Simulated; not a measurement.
# C2H3BGa at 2 levels of theory: results, times and hardware

C2H3BGa has 7 atoms, and is taken here with a charge of −1 and with spin multiplicity 1. A run at the r²SCAN-D4/def2-SVPD level (122 basis functions) finished in 2.3 s, on 2 threads of an Arm Neoverse V1.

Neighbour distances include: Ga–C 2.23 Å, C–C 1.33 Å, B–C 1.36 Å, C–H 1.11 Å. No bond of normal length joins C2H2BGa and H, which come within 2.14 Å. Single points, run with an electronic-structure code. Hardware for each run: 2 threads of an Arm Neoverse V1.

| Method | Basis | Energy (hartree) | Wall time | Notes |
| --- | --- | --- | --- | --- |
| r²SCAN-D4 | def2-SVPD (122 functions) | −2027.20698 | 2.3 s | no search from other starts |
| HF | STO-3G (36 functions) | −2001.41038 | 0.52 s |  |

No ratio is drawn from the two times, since the runs differ in settings.

The r²SCAN-D4/def2-SVPD run was launched with `dft run input.yaml --threads 2 --pin off --max-ram 4350MiB --events-out events.jsonl --progress --plain --runs-dir runs`.

Each time is the wall time of a single run on a host shared with other jobs, which makes it rough. The times of the program are those of a development build of December 2026. Unless noted, its times include a search for a lower state from other starts. The results hold for the settings shown, and need not be converged.
